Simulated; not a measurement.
# What PBE and HSE06 cost for Ga31PO48

The system is a supercell of composition Ga31PO48. A run at the HSE06 level (80 atoms, 1×1×1 k mesh) took 2.3 min, on 8 threads of an Arm Neoverse V1, building on an earlier run.

Cell: 80 atoms, edges of 10.798 Å, angles of 55.9°, 10.06 Å³ per atom. Single points with forces, run with an electronic-structure code. Settings: no spin polarisation. Each run used 8 threads of an Arm Neoverse V1.
- PBE (plane waves to 420 eV with PAW (an earlier set); 2×2×2 shifted mesh; started from an earlier run; also populations and analysis of states): 83 s; gap 0.54 eV, largest force 0.065 eV/Å
- r²SCAN (plane waves to 500 eV with PAW (an earlier set); 1×1×1 mesh): 18 s; gap 3.05 eV, largest force 0.177 eV/Å
- HSE06 (plane waves to 420 eV with PAW (an earlier set); 1×1×1 mesh; started from an earlier run; also populations and analysis of states): 2.3 min; gap 3.33 eV, largest force 0.407 eV/Å

No ratio to PBE is drawn for r²SCAN or HSE06, since the runs differ in settings. At one k point in this cell, the results of HSE06 may be off.

The HSE06 run was launched with `dft run input.yaml --threads 8 --pin off --max-ram 19783MiB --backend cpu --events-out ev --progress --plain --runs-dir out`.

Times are wall-clock times, each measured once on a shared host, where other jobs can slow it. The times of the program are those of a development build of December 2026. Gaps lie between the cell's highest filled and lowest empty level on the k mesh. The 1×1×1 mesh is coarse, and a denser one would cost more. Results belong to these settings; their convergence is not shown here.
